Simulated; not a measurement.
# GeP2H: results and run times by method

GeP2H has 4 atoms, and is taken here with a charge of +1 and with spin multiplicity 1. A run at the CCSDT(Q)/cc-pVDZ level (68 basis functions) needed 26 s, on 1 thread of an Arm Neoverse V1.

Neighbour distances: Ge–P 2.39 Å, P–P 1.99 Å, Ge–H 1.61 Å. Single points, run with an electronic-structure code. Settings: cc-pVDZ (68 functions). Each run used 1 thread of an Arm Neoverse V1.

| Method | Energy (hartree) | Correlation energy (hartree) | Wall time | Notes |
| --- | --- | --- | --- | --- |
| PBE | −2759.31583 | – | 15 s | unrestricted |
| r²SCAN | −2759.86510 | – | 42 s | unrestricted |
| HF | −2757.07679 | – | 13 s | unrestricted |
| B3LYP | −2760.01828 | – | 6.5 s | unrestricted |
| PBE0 | −2759.41152 | – | 8.0 s | unrestricted |
| ωB97M-V | −2759.78476 | – | 27 s | unrestricted |
| B2PLYP | −2759.26355 | – | 22 s | 24 frozen orbitals; unrestricted |
| RPA@PBE | −2757.54838 | −0.52537 | 19 s | 24 frozen orbitals; unrestricted |
| CCSD(T) | −2757.41737 | −0.35348 | 7.0 s | 24 frozen orbitals |
| CCSDT(Q) | −2757.42108 | −0.35718 | 26 s | 24 frozen orbitals |

On like hardware and at like settings, CCSDT(Q) took about 3.6 times as long as CCSD(T). ⟨S²⟩ of the unrestricted determinant reaches 1.09, against 0.00 for a pure spin state. CCSDT(Q) lies 3.71 millihartree below CCSD(T).

The CCSDT(Q) run was launched with `dft run in.yaml --threads 1 --pin off --events-out ev --progress --plain --max-ram 2393MiB`.

Each time is the wall time of a single run on a shared host, where other jobs can slow it. The times of the program are those of a development build of December 2026. Unless noted, its times include a search for a lower state from other starts. Results belong to these settings; their convergence is not shown here.
